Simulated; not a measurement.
# BeZnSnH2S: results and run times by method

BeZnSnH2S has 6 atoms, and is taken here as neutral and with spin multiplicity 1. A run at the r²SCAN-D4/def2-SVP level (94 basis functions) needed 5.4 s, on 1 thread of an Intel Xeon at 2.5 GHz (Skylake/Cascade Lake). Every run below took under a minute.

Neighbour distances include: Sn–S 2.39 Å, Be–Zn 2.19 Å, Be–S 1.98 Å, Sn–H 1.86 Å. Single points, computed with an electronic-structure code. Each run used 1 thread of an Intel Xeon at 2.5 GHz (Skylake/Cascade Lake).

| Method | Basis | Energy (hartree) | Wall time | Notes |
| --- | --- | --- | --- | --- |
| r²SCAN-D4 | def2-SVP (94 functions) | −2407.48003 | 5.4 s | no search from other starts; core potential |
| HF | STO-3G (61 functions) | −8129.36944 | 20 s |  |

No ratio is drawn from the two times, since the runs differ in settings.

The r²SCAN-D4/def2-SVP run was launched with `dft run input.yaml --threads 1 --pin off --max-ram 2610MiB --events-out events.jsonl --progress --plain --runs-dir runs`.

Times are wall-clock times, each measured once on a shared host, where other jobs can slow it. The times of the program are those of a development build of December 2026. Unless noted, its times include a search for a lower state from other starts. The results hold for the settings shown, and need not be converged.
